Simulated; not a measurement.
# C2H7AlBNO at 11 levels of theory: results, times and hardware

C2H7AlBNO has 13 atoms, and is taken here as neutral and with spin multiplicity 1. A run at the CCSD(T)/def2-TZVPP level (295 basis functions) took 3.0 min, on 4 threads of an Intel Xeon 6975P-C (Granite Rapids). Every run below took under five minutes.

Neighbour distances include: Al–O 1.72 Å, Al–C 2.05 Å, Al–B 2.10 Å, C–O 1.42 Å. Single points, run with an electronic-structure code. Hardware for each run: 4 threads of an Intel Xeon 6975P-C (Granite Rapids).

| Method | Basis | Energy (hartree) | Correlation energy (hartree) | HOMO–LUMO gap (eV) | Dipole (D) | Wall time | Notes |
| --- | --- | --- | --- | --- | --- | --- | --- |
| LDA | def2-TZVPP (295 functions) | −474.73122 | – | 3.83 | – | 1.2 s |  |
| revPBE-D4 | def2-TZVPP (295 functions) | −477.68891 | – | 3.98 | – | 1.8 s |  |
| B97M-V | def2-TZVPP (295 functions) | −477.71077 | – | 4.47 | – | 5.5 s |  |
| r²SCAN-D4 | def2-TZVPP (295 functions) | −477.62727 | – | 4.49 | 0.74 | 3.5 s | also forces |
| CAM-B3LYP-D4 | def2-TZVPP (295 functions) | −477.67917 | – | 8.23 | – | 3.2 s |  |
| HSE06-D4 | def2-TZVPP (295 functions) | −477.38236 | – | 5.20 | – | 2.9 s |  |
| PBE0-D4 | def2-TZVPP (295 functions) | −477.40198 | – | 5.96 | – | 2.5 s |  |
| PBE-QIDH | def2-TZVPP (295 functions) | −477.26968 | – | – | – | 5.5 s | 10 frozen orbitals |
| MP2 | def2-QZVPP (565 functions) | −476.87124 | −1.05130 | – | – | 25 s | 10 frozen orbitals |
| RPA@PBE | def2-TZVPP (295 functions) | −477.32764 | −1.59214 | – | – | 6.0 s | 10 frozen orbitals |
| CCSD(T) | def2-TZVPP (295 functions) | −476.86350 | −1.06199 | – | – | 3.0 min | 10 frozen orbitals |

With matching settings and hardware, PBE-QIDH/def2-TZVPP took about 4.4 times as long as LDA/def2-TZVPP, RPA@PBE/def2-TZVPP about 4.8 times and CCSD(T)/def2-TZVPP about 150 times. No ratio to LDA/def2-TZVPP is drawn for r²SCAN-D4/def2-TZVPP or MP2/def2-QZVPP, since the runs differ in settings.

The CCSD(T)/def2-TZVPP run was launched with `dft run in.yaml --threads 4 --pin off --events-out ev --progress --plain --max-ram 10444MiB`.

Each time is the wall time of a single run on a host shared with other jobs, which makes it rough. The times of the program are those of a development build of December 2026. Unless noted, its times include a search for a lower state from other starts. Results belong to these settings; their convergence is not shown here.
